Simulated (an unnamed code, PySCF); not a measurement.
# Timings for C4H8Si: PBE, CCSD(T) and more

C4H8Si (SMILES C#C[SiH2]CC) has 13 atoms, and is taken here as neutral and with spin multiplicity 1. A run at the CCSD(T)/def2-TZVPP level (278 basis functions) finished in 3.2 min in the unnamed code, on 4 threads of an Arm Neoverse V2.

Neighbour distances: Si–C 1.83 to 1.87 Å, C–C 1.21 to 1.53 Å, Si–H 1.49 Å, C–H 1.07 to 1.10 Å. Single points, run with the unnamed code. Hardware for each run: 4 threads of an Arm Neoverse V2.

| Method | Basis | Energy (hartree) | Correlation energy (hartree) | HOMO–LUMO gap (eV) | Dipole (D) | Wall time | Notes |
| --- | --- | --- | --- | --- | --- | --- | --- |
| PBE-D4 | def2-TZVPP (278 functions) | −446.37808 | – | 5.86 | 0.90 | 2.7 s | also forces |
| r²SCAN-D4 | def2-TZVPP (278 functions) | −446.61907 | – | 6.36 | 0.90 | 5.5 s | also forces |
| B3LYP-D4 | def2-TZVPP (278 functions) | −446.79268 | – | 7.56 | 0.85 | 5.5 s | also forces |
| PBE0-D4 | def2-TZVPP (278 functions) | −446.42920 | – | 8.00 | – | 3.1 s |  |
| ωB97X-V | def2-TZVPP (278 functions) | −446.65299 | – | 12.46 | – | 8.5 s |  |
| B2PLYP | def2-TZVPP (278 functions) | −446.47871 | – | – | – | 6.5 s | 9 frozen orbitals |
| MP2 | def2-QZVPP (538 functions) | −445.93060 | −0.82884 | – | – | 30 s | 9 frozen orbitals |
| CCSD(T) | def2-TZVPP (278 functions) | −445.95029 | −0.86446 | – | – | 3.2 min | 9 frozen orbitals |

On like hardware and at like settings, r²SCAN-D4/def2-TZVPP took about 2.1 times as long as PBE-D4/def2-TZVPP, and B3LYP-D4/def2-TZVPP about 2.1 times. No ratio to PBE-D4/def2-TZVPP is drawn for the other higher levels, since the runs differ in settings.

Another geometry was used too. Neighbour distances: Si–C 1.85 to 1.91 Å, C–C 1.20 to 1.52 Å, Si–H 1.47 Å, C–H 1.05 to 1.09 Å. NMR calculations with field gradients, run with PySCF 2.14.0 (with in-house routines). Settings: density fitting. Each run used 1 thread of an Arm Neoverse V1.

| Method | Basis | Mean C shielding (ppm) | Mean H shielding (ppm) | HOMO–LUMO gap (eV) | Notes |
| --- | --- | --- | --- | --- | --- |
| PBE | MINI (37 functions) | 179.5 | 28.92 | 6.87 | also fields on a grid |
| PBE0 | Sadlej pVTZ (200 functions) | 148.1 | 29.80 | 7.77 |  |

The CCSD(T)/def2-TZVPP run was launched with `dft run in.yaml --threads 4 --pin off --events-out ev --progress --plain --max-ram 10444MiB`.

Each time is the wall time of a single run on a host shared with other jobs, which makes it rough. The times of the unnamed code are those of a development build of December 2026. Unless noted, its times include a search for a lower state from other starts. Results belong to these settings; their convergence is not shown here.
